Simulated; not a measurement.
# The cost of calculations on SnSi46C48

The system is a supercell of composition SnSi46C48 with a charge of −2 per cell. A run at the HSE06 level (95 atoms, 1×1×1 shifted k mesh) took 18 s, on one NVIDIA H100 GPU and 4 threads of an AMD EPYC 7R13 (Zen 3). Every run below took under a minute.

Cell: 95 atoms, edges of 10.718, 10.718 and 10.129 Å, angles of 90°, 90° and 120°, 10.61 Å³ per atom. Single points with forces, run with an electronic-structure code. Settings: a 1×1×1 shifted k mesh; no spin polarisation. Hardware for each run: one NVIDIA H100 GPU and 4 threads of an AMD EPYC 7R13 (Zen 3).
- r²SCAN (plane waves to 500 eV with PAW (an earlier set)): 3.4 s; gap 0.45 eV, largest force 0.153 eV/Å
- HSE06 (plane waves to 420 eV with PAW (an earlier set)): 18 s; largest force 0.248 eV/Å

No ratio is drawn from the two times, since the runs differ in settings. At one k point in this cell, the results of HSE06 may be off.

Times are wall-clock times, each measured once on a host shared with other jobs, which makes it rough. Other jobs may have used the GPU too. The program was a development build of December 2026, and later builds may differ in speed. Gaps lie between the cell's highest filled and lowest empty level on the k mesh. Results belong to these settings; their convergence is not shown here.
